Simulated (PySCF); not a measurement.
The cost of calculations on C3H8F2Si

C3H8F2Si (SMILES FC(F)CC[SiH3]) has 14 atoms, and is taken here as neutral and with spin multiplicity 1. An NMR calculation at the B3LYP/pcSseg-1 level (149 basis functions) took 19 s in PySCF, on 1 thread of an Arm Neoverse N1.

Neighbour distances include: Si–C 1.90 Å, C–F 1.35 to 1.36 Å, C–C 1.50 to 1.53 Å, Si–H 1.49 to 1.50 Å. NMR calculations, run with PySCF 2.14.0 (with in-house routines). Settings: pcSseg-1 (149 functions); density fitting. Each run used 1 thread of an Arm Neoverse N1.

Method     Mean C shielding (ppm)  Mean H shielding (ppm)  HOMO–LUMO gap (eV)  Wall time
LDA        124.0                   27.86                   7.40                23 s
PBE        124.6                   28.32                   7.55                29 s
B3LYP      124.8                   28.60                   9.27                19 s
CAM-B3LYP  128.7                   28.57                   12.05               26 s
PBE0       131.8                   28.47                   9.74                19 s

With matching settings and hardware, PBE0 took about 0.67 times as long as PBE. A ratio under one can come from fewer iterations or a quieter host.

Each time is the wall time of a single run on a shared host, where other jobs can slow it. Results belong to these settings; their convergence is not shown here.
